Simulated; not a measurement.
# C4H5N3Si: results and run times by method

C4H5N3Si (SMILES N#Cc1nc[nH]c1[SiH3]) has 13 atoms, and is taken here as neutral and with spin multiplicity 1. A run at the CCSD(T)/def2-SVP level (141 basis functions) finished in 20 s, on 2 threads of an Intel Xeon 6975P-C (Granite Rapids).

Neighbour distances include: Si–C 1.87 Å, C–N 1.17 to 1.38 Å, C–C 1.40 to 1.42 Å, Si–H 1.49 Å. Single points, run with an electronic-structure code. Each one ran with 2 threads of an Intel Xeon 6975P-C (Granite Rapids).

| Method | Basis | Energy (hartree) | Correlation energy (hartree) | Wall time | Notes |
| --- | --- | --- | --- | --- | --- |
| MP2 | def2-TZVPP (329 functions) | −608.10306 | −1.32902 | 16 s | 12 frozen orbitals |
| CCSD(T) | def2-SVP (141 functions) | −607.48793 | −1.17583 | 20 s | 12 frozen orbitals |

No ratio is drawn from the two times, since the runs differ in settings.

Another geometry was used too. Neighbour distances include: Si–C 1.87 Å, C–N 1.15 to 1.37 Å, C–C 1.39 to 1.40 Å, Si–H 1.46 to 1.47 Å. Single point, run with an electronic-structure code. Settings: def2-SVP (141 functions); no search from other starts. r²SCAN-D4 took 2.9 s on 2 threads of an Intel Xeon 6975P-C (Granite Rapids). Result: energy −608.62714 hartree, HOMO–LUMO gap 4.75 eV.

The CCSD(T)/def2-SVP run was launched with `dft run input.yaml --threads 2 --pin off --max-ram 5220MiB --events-out events.jsonl --progress --plain --runs-dir runs`.

Each time is the wall time of a single run on a shared host, where other jobs can slow it. The program was a development build of December 2026, and later builds may differ in speed. Unless noted, its times include a search for a lower state from other starts. The results hold for the settings shown, and need not be converged.
